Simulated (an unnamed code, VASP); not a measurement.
# SrHfN2 at 2 levels of theory: results, times and hardware

The system is a crystal of composition SrHfN2. A relaxation of cell and atoms at the r²SCAN+rVV10 level (8 atoms, 6×6×6 k mesh) finished in 97 s in the unnamed code, on 2 threads of an AMD EPYC 7R13 (Zen 3).

Starting cell: 8 atoms, space group I-42d, edges of 5.832 Å, angles of 121.1°, 121.1° and 88°, 17.22 Å³ per atom. Relaxation of cell and atoms, run with the unnamed code. Settings: plane waves to 500 eV with PAW; a 6×6×6 k mesh; no spin polarisation. r²SCAN+rVV10 took 97 s on 2 threads of an AMD EPYC 7R13 (Zen 3). Result: relaxed volume 17.32 Å³/atom, gap 2.68 eV.

The cell is the same as at the start above. Single point with forces and stress, computed with VASP 6.6.1. Settings: plane waves to 600 eV with PAW (Hf_pv, N, Sr_sv); a 6×6×6 k mesh; no spin polarisation; PBEsol with 1 MPI rank on an AMD EPYC (Zen 5). Result: gap 2.20 eV, pressure −0.1 GPa, largest force 0.060 eV/Å.

The r²SCAN+rVV10 run was launched with `dft run input.yaml --threads 2 --pin off --max-ram 20275MiB --backend cpu --events-out ev --progress --plain --runs-dir out`.

Times are wall-clock times, each measured once on a shared host, where other jobs can slow it. The times of the unnamed code are those of a development build of December 2026. Gaps are read on the k mesh, which can miss the band edges. Results belong to these settings; their convergence is not shown here.
